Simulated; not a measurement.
# What PBE and CCSDTQ cost for Ge2H

Ge2H has 3 atoms, and is taken here as neutral and with spin multiplicity 4, which need not be its ground state. A run at the CCSDTQ/cc-pVDZ level (59 basis functions) took 29 s, on one NVIDIA H100 GPU and 2 threads of an AMD EPYC 7R13 (Zen 3). Every run below took under a minute.

Neighbour distances: Ge–Ge 2.36 Å, Ge–H 1.79 Å. Single points, run with an electronic-structure code. Settings: unrestricted.

| Method | Basis | Energy (hartree) | Correlation energy (hartree) | Dipole (D) | Wall time | Hardware | Notes |
| --- | --- | --- | --- | --- | --- | --- | --- |
| PBE | cc-pVDZ (59 functions) | −4153.80600 | – | – | 7.5 s | 1 thread, AMD EPYC 7R13 (Zen 3) |  |
| r²SCAN | cc-pVDZ (59 functions) | −4154.40963 | – | 0.08 | 15 s | 1 thread, AMD EPYC 7R13 (Zen 3) | also forces |
| HF | cc-pVDZ (59 functions) | −4151.16741 | – | – | 3.3 s | 1 thread, AMD EPYC 7R13 (Zen 3) |  |
| B3LYP | cc-pVDZ (59 functions) | −4154.52532 | – | – | 8.5 s | 1 thread, AMD EPYC 7R13 (Zen 3) |  |
| CAM-B3LYP | cc-pVDZ (59 functions) | −4154.66630 | – | – | 7.5 s | 1 thread, AMD EPYC 7R13 (Zen 3) |  |
| ωB97M-V | cc-pVDZ (59 functions) | −4154.20144 | – | 0.01 | 28 s | 1 thread, AMD EPYC 7R13 (Zen 3) | also forces |
| B2PLYP | cc-pVDZ (59 functions) | −4153.59450 | – | – | 6.5 s | 1 thread, AMD EPYC 7R13 (Zen 3) | 28 frozen orbitals |
| RPA@PBE | cc-pVDZ (59 functions) | −4151.39185 | −0.26073 | – | 10 s | 1 thread, AMD EPYC 7R13 (Zen 3) | 28 frozen orbitals |
| CCSD(T) | cc-pVDZ (59 functions) | −4151.32707 | −0.15966 | – | 13 s | 1 thread, AMD EPYC 7R13 (Zen 3) | 28 frozen orbitals; also forces |
| CCSD(T) | cc-pVTZ (100 functions) | −4151.50047 | −0.19020 | – | 40 s | 1 thread, AMD EPYC 7R13 (Zen 3) | 28 frozen orbitals; also forces |
| CCSDT(Q) | cc-pVDZ (59 functions) | −4151.32870 | −0.16129 | – | 18 s | 1 thread, AMD EPYC 7R13 (Zen 3) | 28 frozen orbitals |
| CCSDTQ | cc-pVDZ (59 functions) | −4151.32875 | −0.16134 | – | 29 s | 1 × NVIDIA H100 + 2 threads, AMD EPYC 7R13 (Zen 3) | 28 frozen orbitals |

No ratio to PBE/cc-pVDZ is drawn for the higher levels, because of different hardware or settings or searches for a lower state. CCSDTQ/cc-pVDZ lies 1.68 millihartree below CCSD(T)/cc-pVDZ.

The CCSDTQ/cc-pVDZ run was launched with `dft run in.yaml --threads 2 --pin off --events-out ev --progress --plain --max-ram 15360MiB --backend cuda --devices 0, --max-vram 18GiB`.

Times are wall-clock times, each measured once on a host shared with other jobs, which makes it rough. Other jobs may have used the GPU too. The times of the program are those of a development build of December 2026. Unless noted, its times include a search for a lower state from other starts. The results hold for the settings shown, and need not be converged.
